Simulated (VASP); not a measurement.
# Tc at 3 levels of theory: results, times and hardware

The system is a crystal of composition Tc. A relaxation of cell and atoms at the r²SCAN level (2 atoms, 14×14×14 k mesh) finished in 13 min in VASP, with 1 MPI rank on an AMD EPYC (Zen 5).

Starting cell: 2 atoms, space group Fd-3m, edges of 3.748 Å, angles of 60°, 18.61 Å³ per atom. Relaxations of cell and atoms, computed with VASP 6.6.1. Settings: a 14×14×14 k mesh; no spin polarisation.
- LDA (plane waves to 500 eV with PAW (Tc_pv)): 3.5 min with 1 MPI rank on an Intel Xeon Platinum 8488C (Sapphire Rapids); relaxed volume 20.11 Å³/atom, no gap
- PBE (plane waves to 500 eV with PAW (Tc_pv)): 5.5 min with 1 MPI rank on an AMD EPYC (Zen 3); relaxed volume 21.14 Å³/atom, no gap
- r²SCAN (plane waves to 600 eV with PAW (Tc_pv)): 13 min with 1 MPI rank on an AMD EPYC (Zen 5); relaxed volume 20.89 Å³/atom, no gap

No ratio to PBE is drawn for r²SCAN, since the runs differ in hardware and settings. The time of r²SCAN includes a first step with PBE, which took 38 s.

Each step of the r²SCAN run was launched with `mpirun -np 1 vasp_std > vasp.out`.

Each time is the wall time of a single run on a shared host, where other jobs can slow it. The results hold for the settings shown, and need not be converged.
